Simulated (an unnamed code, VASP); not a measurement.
# Timings for KAsH6: PBE, HSE06 and more

The system is a crystal of composition KAsH6. A run at the HSE06 level (8 atoms, 3×3×3 k mesh) finished in 6.1 min in VASP, with 1 MPI rank on an Intel Xeon.

Cell: 8 atoms, space group R-3, edges of 4.481 Å, angles of 97.5°, 10.93 Å³ per atom. Single points with forces and stress, computed with VASP 6.6.1. Settings: no spin polarisation.

| Method | Basis | k mesh | Gap (eV) | Pressure (GPa) | Largest force (eV/Å) | Wall time | Hardware | Notes |
| --- | --- | --- | --- | --- | --- | --- | --- | --- |
| PBE | PAW (As, H, K_sv), 500 eV | 6×6×6 | 0.73 | 6.2 | 0.809 | 4.8 min | 1 MPI rank, Intel Xeon Platinum 8481C (Sapphire Rapids) |  |
| HSE06 | PAW (As, H, K_sv), 400 eV | 3×3×3 | 1.78 | 4.0 | 0.533 | 6.1 min | 1 MPI rank, Intel Xeon | also fields on a grid |

No ratio is drawn from the two times, since the runs differ in hardware and settings. The forces show that the atoms are well away from equilibrium. The time of HSE06 includes a first step with PBE, which took 9.9 s. A busy host probably lengthened the run of PBE.

Starting cell: 8 atoms, space group R-3, edges of 4.417 Å, angles of 97.3°, 10.48 Å³ per atom. Relaxation of cell and atoms, computed with the unnamed code. Settings: plane waves to 500 eV with PAW; a 6×6×6 k mesh; no spin polarisation; r²SCAN+rVV10. Result: relaxed volume 10.71 Å³/atom, gap 1.09 eV.

Each step of the HSE06 run was launched with `mpirun -np 1 vasp_std > vasp.out`.

Times are wall-clock times, each measured once on a host shared with other jobs, which makes it rough. The unnamed code was a development build of December 2026. Gaps are read on the k mesh, which can miss the band edges. Results belong to these settings; their convergence is not shown here.
